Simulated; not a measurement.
# How long does r²SCAN take for SnGeSiH2F?

SnGeSiH2F (SMILES [F][Sn][SiH]=[GeH+]) has 6 atoms, and is taken here with a charge of +1 and with spin multiplicity 1. A run at the r²SCAN-D4/def2-SVP level (100 basis functions) needed 2.4 s, on 1 thread of an Intel Xeon Platinum 8375C (Ice Lake). Every run below took under ten seconds.

Neighbour distances include: Sn–Si 2.65 Å, Sn–F 2.25 Å, Ge–Si 2.65 Å, Ge–H 1.63 Å. Single points, computed with an electronic-structure code. Hardware for each run: 1 thread of an Intel Xeon Platinum 8375C (Ice Lake).

| Method | Basis | Energy (hartree) | HOMO–LUMO gap (eV) | Wall time | Notes |
| --- | --- | --- | --- | --- | --- |
| r²SCAN-D4 | def2-SVP (100 functions) | −2681.11483 | 1.29 | 2.4 s | no search from other starts; core potential |
| HF | STO-3G (61 functions) | −8399.55444 | – | 1.8 s |  |

No ratio is drawn from the two times, since the runs differ in settings.

The r²SCAN-D4/def2-SVP run was launched with `dft run input.yaml --threads 1 --pin off --max-ram 2610MiB --events-out events.jsonl --progress --plain --runs-dir runs`.

Times are wall-clock times, each measured once on a host shared with other jobs, which makes it rough. The times of the program are those of a development build of December 2026. Unless noted, its times include a search for a lower state from other starts. Results belong to these settings; their convergence is not shown here.
